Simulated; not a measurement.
# How long does CCSD(T) take for C2H2BBr?

C2H2BBr has 6 atoms, and is taken here as neutral and with spin multiplicity 1. A run at the CCSD(T)/def2-TZVPP level (169 basis functions) finished in 39 s, on 2 threads of an AMD EPYC 7B13 (Zen 3). Every run below took under a minute.

Neighbour distances: C–Br 1.97 to 2.29 Å, C–C 1.30 Å, B–C 1.54 Å, B–H 1.19 Å. Single points, computed with an electronic-structure code. Settings: def2-TZVPP (169 functions). Each run used 2 threads of an AMD EPYC 7B13 (Zen 3).

| Method | Energy (hartree) | Correlation energy (hartree) | HOMO–LUMO gap (eV) | Wall time | Notes |
| --- | --- | --- | --- | --- | --- |
| PBE-D4 | −2675.75322 | – | – | 1.4 s |  |
| r²SCAN-D4 | −2676.19831 | – | – | 3.0 s |  |
| B3LYP-D4 | −2676.32357 | – | – | 2.2 s |  |
| PBE0-D4 | −2675.84961 | – | 4.84 | 2.1 s |  |
| ωB97M-V | −2676.09665 | – | – | 6.5 s |  |
| CCSD(T) | −2674.58992 | −0.71890 | – | 39 s | 12 frozen orbitals |

With matching settings and hardware, r²SCAN-D4 took about 2.1 times as long as PBE-D4, ωB97M-V about 4.5 times and CCSD(T) about 27 times.

The CCSD(T) run was launched with `dft run in.yaml --threads 2 --pin off --events-out ev --progress --plain --max-ram 4352MiB`.

Times are wall-clock times, each measured once on a host shared with other jobs, which makes it rough. The times of the program are those of a development build of December 2026. Unless noted, its times include a search for a lower state from other starts. Results belong to these settings; their convergence is not shown here.
